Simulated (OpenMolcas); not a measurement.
How long does B3LYP take for H2S2?

H2S2 has 4 atoms, and is taken here as neutral and with spin multiplicity 3, which need not be its ground state. A run at the B3LYP/STO-3G level (20 basis functions) needed 5.7 s in OpenMolcas, on 1 thread of an Arm Neoverse V2. Every run below took under ten seconds.

Neighbour distances: S–S 2.05 Å, S–H 1.34 Å. Single points, run with OpenMolcas 26.06. Settings: STO-3G (20 functions); unrestricted. Each one ran with 1 thread of an Arm Neoverse V2.

Method  Energy (hartree)  Dipole (D)  Wall time
PBE     −788.16161        0.72        7.8 s
SVWN5   −785.70511        0.85        6.0 s
r²SCAN  −788.50166        0.73        7.8 s
HF      −787.28310        2.83        1.5 s
B3LYP   −788.53155        0.66        5.7 s
M06-2X  −788.54517        0.66        6.9 s
PBE0    −788.27086        0.75        5.1 s

At the same numerical settings on the same kind of machine, r²SCAN took about as long as PBE, and PBE0 about 0.65 times as long. A ratio under one can come from fewer iterations or a quieter host.

The B3LYP run was launched with:
    pymolcas mol.inp > mol.log

Times are wall-clock times, each measured once on a shared host, where other jobs can slow it. The results hold for the settings shown, and need not be converged.
